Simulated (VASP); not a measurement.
# Li2O at 2 levels of theory: results, times and hardware

The system is a periodic cell of composition Li2O. A run at the r²SCAN level (3 atoms, 4×4×4 k mesh) finished in 81 s in VASP, with 1 MPI rank on an AMD EPYC 7R43 (Zen 3). Every run below took under five minutes.

Cell: 3 atoms, edges of 3.267 Å, angles of 60°, 8.22 Å³ per atom. Single points with forces, stress and fields on a grid, computed with VASP 6.6.1. Settings: a 4×4×4 k mesh; no spin polarisation.

| Method | Basis | Gap (eV) | Pressure (GPa) | Largest force (eV/Å) | Wall time | Hardware |
| --- | --- | --- | --- | --- | --- | --- |
| PBE | PAW (Li_sv, O), 750 eV | 4.96 | 0.0 | 0.096 | 9.2 s | 1 MPI rank, AMD EPYC 7R13 (Zen 3) |
| r²SCAN | PAW (Li_sv, O), 830 eV | 5.65 | −2.7 | 0.117 | 81 s | 1 MPI rank, AMD EPYC 7R43 (Zen 3) |

No cost ratio is given, since the runs differ in hardware and settings. The time of r²SCAN includes a first step with PBE, which took 13 s.

Each step of the r²SCAN run was launched with `mpirun -np 1 vasp_std > vasp.out`.

Times are wall-clock times, each measured once on a host shared with other jobs, which makes it rough. Gaps are read on the k mesh, which can miss the band edges. The results hold for the settings shown, and need not be converged.
